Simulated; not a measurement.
What r²SCAN and PBE0 cost for CF6Sn

CF6Sn (SMILES F[C](F)(F)[Sn]([F])([F])[F]) has 8 atoms, and is taken here as neutral and with spin multiplicity 3, which need not be its ground state. A run at the PBE0/def2-SVPD level (190 basis functions) needed 9.9 s, on 2 threads of an Intel Xeon Platinum 8488C (Sapphire Rapids). Every run below took under a minute.

Neighbour distances: Sn–F 1.91 Å, Sn–C 2.21 Å, C–F 1.32 Å. Single point, run with an electronic-structure code. Settings: def2-SVPD (190 functions); unrestricted; core potential. PBE0 took 9.9 s on 2 threads of an Intel Xeon Platinum 8488C (Sapphire Rapids). Result: energy −850.29122 hartree.

Another geometry was used too. Neighbour distances: Sn–F 2.02 Å, Sn–C 2.43 Å, C–F 1.31 Å. Single point, computed with an electronic-structure code. Settings: def2-SVP (124 functions); unrestricted; no search from other starts; core potential. r²SCAN-D4 took 3.6 s on 2 threads of an Intel Xeon Platinum 8488C (Sapphire Rapids). Result: energy −850.70234 hartree.

The PBE0/def2-SVPD run was launched with:
    dft run input.yaml --threads 2 --pin off --max-ram 5220MiB --events-out events.jsonl --progress --plain --runs-dir runs

Each time is the wall time of a single run on a shared host, where other jobs can slow it. The program was a development build of December 2026, and later builds may differ in speed. Unless noted, its times include a search for a lower state from other starts. Results belong to these settings; their convergence is not shown here.
